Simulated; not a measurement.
# The cost of calculations on CH2BIn

CH2BIn (SMILES B=[CH][In]) has 5 atoms, and is taken here as neutral and with spin multiplicity 3, which need not be its ground state. A run at the PBE0/def2-TZVPD level (148 basis functions) needed 6.3 s, on 1 thread of an Intel Xeon 6975P-C (Granite Rapids).

Neighbour distances: In–C 2.32 Å, B–C 1.36 Å, C–H 1.09 Å, B–H 1.20 Å. Single point, computed with an electronic-structure code. Settings: def2-TZVPD (148 functions); unrestricted; core potential. PBE0 took 6.3 s on 1 thread of an Intel Xeon 6975P-C (Granite Rapids). Result: energy −254.09726 hartree.

Another geometry was used too. Neighbour distances: In–C 2.30 Å, B–C 1.36 Å, C–H 1.08 Å, B–H 1.16 Å. Single point, computed with an electronic-structure code. Settings: def2-SVP (64 functions); unrestricted; no search from other starts; core potential. r²SCAN-D4 took 1.7 s on 1 thread of an Intel Xeon 6975P-C (Granite Rapids). Result: energy −254.12860 hartree.

The PBE0/def2-TZVPD run was launched with `dft run input.yaml --threads 1 --pin off --max-ram 2610MiB --events-out events.jsonl --progress --plain --runs-dir runs`.

Each time is the wall time of a single run on a host shared with other jobs, which makes it rough. The program was a development build of December 2026, and later builds may differ in speed. Unless noted, its times include a search for a lower state from other starts. Results belong to these settings; their convergence is not shown here.
